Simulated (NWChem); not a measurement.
# What HF and MP2 cost for C3H6N

C3H6N (SMILES CC[C]=N) has 10 atoms, and is taken here as neutral and with spin multiplicity 2. A run at the MP2/def2-SVP level (86 basis functions) finished in 28 s in NWChem, on 1 thread of an AMD EPYC 9R45 (Zen 5).

Neighbour distances: C–N 1.24 Å, C–C 1.47 to 1.53 Å, N–H 1.01 Å, C–H 1.09 Å. Single points, computed with NWChem 7.3.0. Settings: unrestricted.
- HF (def2-SVP, 86 functions; also forces): 20 s on 1 thread of an AMD EPYC 9R45 (Zen 5); energy −171.35545 hartree, dipole 1.03 D
- B3LYP (6-31G*; Cartesian functions; also forces): 71 s on 1 thread of an Intel Xeon Platinum 8488C (Sapphire Rapids); energy −172.60523 hartree
- PBE0 (def2-SVP, 86 functions; also forces): 65 s on 1 thread of an AMD EPYC 9R45 (Zen 5); energy −172.27026 hartree, dipole 0.58 D
- B2PLYP (6-31G*, 68 functions; 4 frozen orbitals): 49 s on 1 thread of an AMD EPYC 9R45 (Zen 5); energy −172.39298 hartree
- MP2 (def2-SVP, 86 functions; 4 frozen orbitals; also forces): 28 s on 1 thread of an AMD EPYC 9R45 (Zen 5); energy −171.91089 hartree, correlation energy −0.55545 hartree

No ratio to HF/def2-SVP is drawn for the higher levels, since the runs differ in hardware or settings.

The MP2/def2-SVP run was launched with `nwchem geom.nw > geom.out`.

Each time is the wall time of a single run on a shared host, where other jobs can slow it. Results belong to these settings; their convergence is not shown here.
